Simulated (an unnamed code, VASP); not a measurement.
# Ge8F2: results and run times by method

The system is a slab of composition Ge8F2. A relaxation of the atoms at the r²SCAN level (10 atoms, 9×9×1 k mesh) finished in 2.4 min in the unnamed code, on 2 threads of an Intel Xeon Platinum 8488C (Sapphire Rapids).

Starting cell: 10 atoms, edges of 4.012, 4.012 and 28.045 Å, angles of 90°, 90° and 120°. Relaxation of the atoms, computed with the unnamed code. Further output: fields on a grid. Settings: plane waves to 500 eV with PAW (an earlier set); a 9×9×1 k mesh; no spin polarisation. r²SCAN took 2.4 min on 2 threads of an Intel Xeon Platinum 8488C (Sapphire Rapids). Result: gap 0.53 eV.

Another structure of this composition, at the start: 10 atoms, edges of 4.074, 4.074 and 28.210 Å, angles of 90°, 90° and 120°. Relaxation of the atoms, computed with VASP 6.6.1. Settings: plane waves to 520 eV with PAW (F, Ge_d); a 9×9×1 k mesh; no spin polarisation. PBE result: no gap.

The r²SCAN run was launched with `dft run input.yaml --threads 2 --pin off --max-ram 5120MiB --backend cpu --events-out ev --progress --plain --runs-dir out`.

Each time is the wall time of a single run on a host shared with other jobs, which makes it rough. The unnamed code was a development build of December 2026, and later builds may differ in speed. Gaps lie between the cell's highest filled and lowest empty level on the k mesh. Results belong to these settings; their convergence is not shown here.
